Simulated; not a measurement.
# Timings for C2H3ClSi: HF and B3LYP

C2H3ClSi has 7 atoms, and is taken here as neutral and with spin multiplicity 1. A geometry optimisation at the B3LYP-D4/cc-pVDZ level (79 basis functions) took 54 s, on 1 thread of an Arm Neoverse V1. Every run below took under a minute.

Neighbour distances at the start include: Si–Cl 1.98 Å, Si–C 1.85 Å, C–C 1.17 Å, Si–H 1.54 Å. Geometry optimisation, run with an electronic-structure code. Settings: cc-pVDZ (79 functions). B3LYP-D4 took 54 s on 1 thread of an Arm Neoverse V1. Result: energy −827.73667 hartree, dipole 1.85 D.

Neighbour distances at the start include: Si–Cl 2.01 Å, Si–C 1.73 Å, C–C 1.31 Å, Si–H 1.44 Å. Geometry optimisation, computed with an electronic-structure code. Settings: def2-SVP (79 functions). HF took 51 s on 1 thread of an Arm Neoverse N1. Result: energy −825.53383 hartree, dipole 1.87 D.

The B3LYP-D4/cc-pVDZ run was launched with `dft run input.yaml --threads 1 --pin off --max-ram 2048MiB --backend cpu --events-out ev --progress --plain --runs-dir out`.

Times are wall-clock times, each measured once on a shared host, where other jobs can slow it. The program was a development build of December 2026, and later builds may differ in speed. Unless noted, its times include a search for a lower state from other starts. The results hold for the settings shown, and need not be converged.
